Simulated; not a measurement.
# The cost of calculations on GeNH3Cl

GeNH3Cl has 6 atoms, and is taken here as neutral and with spin multiplicity 2. A run at the MP2/def2-TZVP level (134 basis functions) needed 9.0 s, on 1 thread of an Arm Neoverse V2. Every run below took under a minute.

Neighbour distances: Ge–Cl 2.19 Å, Ge–N 1.86 Å, Ge–H 1.54 Å, N–H 1.03 Å. Single points, run with an electronic-structure code. Settings: def2-TZVP (134 functions); unrestricted. Each run used 1 thread of an Arm Neoverse V2.

| Method | Energy (hartree) | Correlation energy (hartree) | Wall time | Notes |
| --- | --- | --- | --- | --- |
| PBE | −2593.19835 | – | 6.3 s |  |
| HF | −2591.10477 | – | 13 s |  |
| B3LYP | −2593.83638 | – | 8.7 s |  |
| MP2 | −2591.70549 | −0.60068 | 9.0 s | 15 frozen orbitals |

No ratio to PBE is drawn for B3LYP or MP2, since the runs differ in settings.

The MP2 run was launched with `dft run job.yaml --threads 1 --pin off --max-ram 3480MiB --events-out events.jsonl --progress --plain --runs-dir runs`.

Times are wall-clock times, each measured once on a shared host, where other jobs can slow it. The times of the program are those of a development build of December 2026. Unless noted, its times include a search for a lower state from other starts. Results belong to these settings; their convergence is not shown here.
